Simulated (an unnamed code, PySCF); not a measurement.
# C3H7FOSi: results and run times by method

C3H7FOSi (SMILES FCC=CO[SiH3]) has 13 atoms, and is taken here as neutral and with spin multiplicity 1. A run at the CCSD(T)/def2-SVP level (123 basis functions) needed 15 s in the unnamed code, on 2 threads of an Intel Xeon.

Neighbour distances include: Si–O 1.63 Å, C–F 1.38 Å, C–O 1.34 Å, C–C 1.33 to 1.49 Å. TDDFT calculations with polarisability, run with PySCF 2.14.0 (with in-house routines). Settings: density fitting. Each one ran with 1 thread of an Arm Neoverse N1.

| Method | Basis | Lowest singlet excitation (eV) | HOMO–LUMO gap (eV) | Notes |
| --- | --- | --- | --- | --- |
| revPBE | ANO-RCC-VDZP (123 functions) | 4.92 | 4.88 | 1 singlet and 2 triplets; Tamm–Dancoff |
| PBE0 | def2-SVPD (186 functions) | 5.71 | 6.85 | 6 singlets and 2 triplets |

Another geometry was used too. Neighbour distances include: Si–O 1.68 Å, C–F 1.39 Å, C–O 1.36 Å, C–C 1.34 to 1.49 Å. Single points, computed with the unnamed code. Each run used 2 threads of an Intel Xeon.

| Method | Basis | Energy (hartree) | Correlation energy (hartree) | Wall time | Notes |
| --- | --- | --- | --- | --- | --- |
| MP2 | def2-TZVPP (295 functions) | −582.14464 | −1.09561 | 11 s | 10 frozen orbitals |
| CCSD(T) | def2-SVP (123 functions) | −581.54172 | −0.94836 | 15 s | 10 frozen orbitals |

No ratio is drawn from the two times, since the runs differ in settings.

Neighbour distances include: Si–O 1.63 Å, C–F 1.38 Å, C–O 1.34 Å, C–C 1.33 to 1.49 Å. Single point, computed with the unnamed code. Settings: def2-SVP (123 functions); no search from other starts. r²SCAN-D4 took 2.1 s on 2 threads of an Intel Xeon. Result: energy −582.57892 hartree.

The CCSD(T)/def2-SVP run was launched with `dft run input.yaml --threads 2 --pin off --max-ram 4350MiB --events-out events.jsonl --progress --plain --runs-dir runs`.

Each time is the wall time of a single run on a host shared with other jobs, which makes it rough. The times of the unnamed code are those of a development build of December 2026. Unless noted, its times include a search for a lower state from other starts. The results hold for the settings shown, and need not be converged.
